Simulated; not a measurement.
# Timings for GeH3SO: PBE, CCSD(T) and more

GeH3SO has 6 atoms, and is taken here with a charge of −1 and with spin multiplicity 1. A run at the CCSD(T)/def2-TZVPPD level (196 basis functions) took 1.9 min, on 2 threads of an Arm Neoverse V1. Every run below took under five minutes.

Neighbour distances include: Ge–S 2.40 Å, Ge–O 1.88 Å, Ge–H 1.61 Å, S–H 1.34 Å. Single points, run with an electronic-structure code. Settings: def2-TZVPPD (196 functions). Each run used 2 threads of an Arm Neoverse V1.
- PBE-D4: 2.6 s; energy −2551.80448 hartree
- r²SCAN-D4: 6.5 s; energy −2552.29091 hartree
- B3LYP-D4: 4.7 s; energy −2552.44344 hartree
- PBE0-D4: 4.3 s; energy −2551.88369 hartree, HOMO–LUMO gap 4.48 eV
- ωB97M-V: 14 s; energy −2552.19957 hartree
- CCSD(T) (15 frozen orbitals): 1.9 min; energy −2550.36751 hartree, correlation energy −0.74817 hartree

With matching settings and hardware, r²SCAN-D4 took about 2.5 times as long as PBE-D4, ωB97M-V about 5.2 times and CCSD(T) about 44 times.

The CCSD(T) run was launched with `dft run in.yaml --threads 2 --pin off --events-out ev --progress --plain --max-ram 4352MiB`.

Times are wall-clock times, each measured once on a host shared with other jobs, which makes it rough. The program was a development build of December 2026, and later builds may differ in speed. Unless noted, its times include a search for a lower state from other starts. The results hold for the settings shown, and need not be converged.
